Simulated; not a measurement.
# C2H5LiO: results and run times by method

C2H5LiO (SMILES [Li][O]CC) has 9 atoms, and is taken here as neutral and with spin multiplicity 1. A run at the CCSD(T)/def2-TZVPP level (182 basis functions) needed 47 s, on 2 threads of an Arm Neoverse V1. Every run below took under a minute.

Neighbour distances: C–O 1.37 Å, C–C 1.52 Å, Li–O 1.58 Å, C–H 1.09 to 1.11 Å. Single points, run with an electronic-structure code. Settings: def2-TZVPP (182 functions). Each one ran with 2 threads of an Arm Neoverse V1.
- PBE-D4: 2.0 s; energy −161.84322 hartree
- r²SCAN-D4: 3.9 s; energy −161.96150 hartree
- B3LYP-D4: 2.7 s; energy −162.07875 hartree
- PBE0-D4: 2.6 s; energy −161.85812 hartree, HOMO–LUMO gap 4.71 eV
- ωB97M-V: 9.0 s; energy −161.97596 hartree
- CCSD(T) (3 frozen orbitals): 47 s; energy −161.73263 hartree, correlation energy −0.69159 hartree

At the same numerical settings on the same kind of machine, r²SCAN-D4 took about 1.9 times as long as PBE-D4, ωB97M-V about 4.5 times and CCSD(T) about 24 times.

The CCSD(T) run was launched with `dft run in.yaml --threads 2 --pin off --events-out ev --progress --plain --max-ram 4352MiB`.

Times are wall-clock times, each measured once on a host shared with other jobs, which makes it rough. The program was a development build of December 2026, and later builds may differ in speed. Unless noted, its times include a search for a lower state from other starts. Results belong to these settings; their convergence is not shown here.
